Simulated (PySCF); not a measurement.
# Timings for C8H13F: ωB97X-D and PBE0

C8H13F (SMILES FCC1CCC=CCC1) has 22 atoms, and is taken here as neutral and with spin multiplicity 1. A run at the PBE0/def2-SVP level (191 basis functions) finished in 16 s in PySCF, on 1 thread of an Intel Xeon Platinum 8488C (Sapphire Rapids).

Neighbour distances: C–F 1.38 Å, C–C 1.32 to 1.54 Å, C–H 1.08 to 1.10 Å. NMR calculation, run with PySCF 2.14.0 (with in-house routines). Settings: 6-31G* (152 functions); density fitting. ωB97X-D took 29 s on 1 thread of an Intel Xeon Platinum 8488C (Sapphire Rapids). Result: mean C shielding 136.5 ppm, mean H shielding 29.42 ppm, HOMO–LUMO gap 11.21 eV.

The geometry is the same as above. Single point, computed with PySCF 2.14.0 (with in-house routines). Settings: def2-SVP (191 functions); density fitting. PBE0 took 16 s on 1 thread of an Intel Xeon Platinum 8488C (Sapphire Rapids). Result: energy −411.72365 hartree, HOMO–LUMO gap 7.43 eV, dipole 1.50 D.

Each time is the wall time of a single run on a host shared with other jobs, which makes it rough. Results belong to these settings; their convergence is not shown here.
